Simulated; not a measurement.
# C2H7AlF3P at 3 levels of theory: results, times and hardware

C2H7AlF3P has 14 atoms, and is taken here as neutral and with spin multiplicity 3, which need not be its ground state. A run at the PBE0-D4/def2-TZVP level (271 basis functions) needed 52 s, on 4 threads of an Intel Xeon at 2.5 GHz. Every run below took under a minute.

Neighbour distances include: Al–P 2.42 Å, Al–F 1.67 to 1.68 Å, C–P 1.82 Å, P–H 1.42 Å. Single points, run with an electronic-structure code. Settings: def2-TZVP (271 functions); unrestricted; no search from other starts. Each one ran with 4 threads of an Intel Xeon at 2.5 GHz.

| Method | Energy (hartree) | Wall time | Notes |
| --- | --- | --- | --- |
| PBE-D4 | −963.28475 | 34 s | started from an earlier run |
| r²SCAN-D4 | −963.75155 | 54 s | started from an earlier run |
| PBE0-D4 | −963.34137 | 52 s |  |

No ratio to PBE-D4 is drawn for r²SCAN-D4 or PBE0-D4, because of different settings or a start from an earlier run.

The PBE0-D4 run was launched with `dft run in.yaml --threads 4 --pin off --events-out ev --progress --plain --max-ram 4787MiB`.

Times are wall-clock times, each measured once on a shared host, where other jobs can slow it. The times of the program are those of a development build of December 2026. Results belong to these settings; their convergence is not shown here.
